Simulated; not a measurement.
# The cost of calculations on Hf2H10O9

Hf2H10O9 has 21 atoms, and is taken here with a charge of −1 and with spin multiplicity 2. A run at the PBE-QIDH/def2-TZVP level (419 basis functions) took 4.3 s, on one NVIDIA H100 GPU and 2 threads of an AMD EPYC 7R13 (Zen 3), building on an earlier run.

Neighbour distances: Hf–Hf 3.25 Å, Hf–O 1.94 to 2.42 Å, Hf–H 2.48 Å, O–H 0.96 to 1.00 Å. Single points, computed with an electronic-structure code. Settings: def2-TZVP (419 functions); unrestricted; no search from other starts; density fitting; core potential. Hardware for each run: one NVIDIA H100 GPU and 2 threads of an AMD EPYC 7R13 (Zen 3).
- PBE-D4 (started from an earlier run): 3.3 s; energy −779.30781 hartree
- PBE0-D4: 6.0 s; energy −779.21569 hartree
- PBE-QIDH (9 frozen orbitals; started from an earlier run): 4.3 s; energy −778.92957 hartree

No ratio to PBE-D4 is drawn for PBE0-D4 or PBE-QIDH, because of different settings or a start from an earlier run. The highest filled level lies above zero in at least one run, where the extra charge is then held only by the finite basis.

The PBE-QIDH run was launched with `dft run in.yaml --threads 2 --pin off --events-out ev --progress --plain --max-ram 32768MiB --backend cuda --devices 0, --max-vram 18GiB`.

Each time is the wall time of a single run on a shared host, where other jobs can slow it. Other jobs may have used the GPU too. The times of the program are those of a development build of December 2026. The results hold for the settings shown, and need not be converged.
